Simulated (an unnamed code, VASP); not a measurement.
# Rb2 at 2 levels of theory: results, times and hardware

The system is a slab of composition Rb2. A run at the r²SCAN level (2 atoms, 6×6×1 k mesh) finished in 89 s in the unnamed code, on 1 thread of an Arm Neoverse V1.

Cell: 2 atoms, edges of 5.590, 4.841 and 23.953 Å, angles of 90°, 90° and 54.7°. Single point with forces and stress, computed with VASP 6.6.1. Settings: plane waves to 400 eV with PAW (Rb_sv); a 10×10×1 k mesh; no spin polarisation; PBEsol. Result: no gap.

Another structure of this composition: 2 atoms, edges of 8.111, 8.111 and 21.656 Å, angles of 90°, 90° and 120°. Single point with forces, stress and fields on a grid, run with the unnamed code. Settings: plane waves to 500 eV with PAW; a 6×6×1 k mesh; no spin polarisation. r²SCAN took 89 s on 1 thread of an Arm Neoverse V1. Result: no gap.

The r²SCAN run was launched with `dft run input.yaml --threads 1 --pin off --max-ram 3584MiB --backend cpu --events-out ev --progress --plain --runs-dir out`.

Each time is the wall time of a single run on a host shared with other jobs, which makes it rough. The times of the unnamed code are those of a development build of December 2026. Results belong to these settings; their convergence is not shown here.
